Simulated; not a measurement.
# C4H9CuS2: results and run times by method

C4H9CuS2 has 16 atoms, and is taken here with a charge of +1 and with spin multiplicity 2. A run at the PBE0-D4/def2-TZVP level (297 basis functions) needed 25 s, on 4 threads of an Arm Neoverse V2. Every run below took under a minute.

Neighbour distances include: Cu–S 2.15 to 2.24 Å, C–S 1.86 to 1.87 Å, C–C 1.53 to 1.54 Å, S–H 1.36 Å. Single points, run with an electronic-structure code. Settings: def2-TZVP (297 functions); unrestricted; no search from other starts. Each one ran with 4 threads of an Arm Neoverse V2.

| Method | Energy (hartree) | Wall time | Notes |
| --- | --- | --- | --- |
| PBE-D4 | −2593.84551 | 11 s | started from an earlier run |
| LC-ωPBE | −2594.08796 | 28 s | started from an earlier run |
| PBE0-D4 | −2593.92434 | 25 s |  |

No ratio to PBE-D4 is drawn for LC-ωPBE or PBE0-D4, because of different settings or a start from an earlier run.

The PBE0-D4 run was launched with `dft run in.yaml --threads 4 --pin off --events-out ev --progress --plain --max-ram 8704MiB`.

Times are wall-clock times, each measured once on a shared host, where other jobs can slow it. The times of the program are those of a development build of December 2026. Results belong to these settings; their convergence is not shown here.
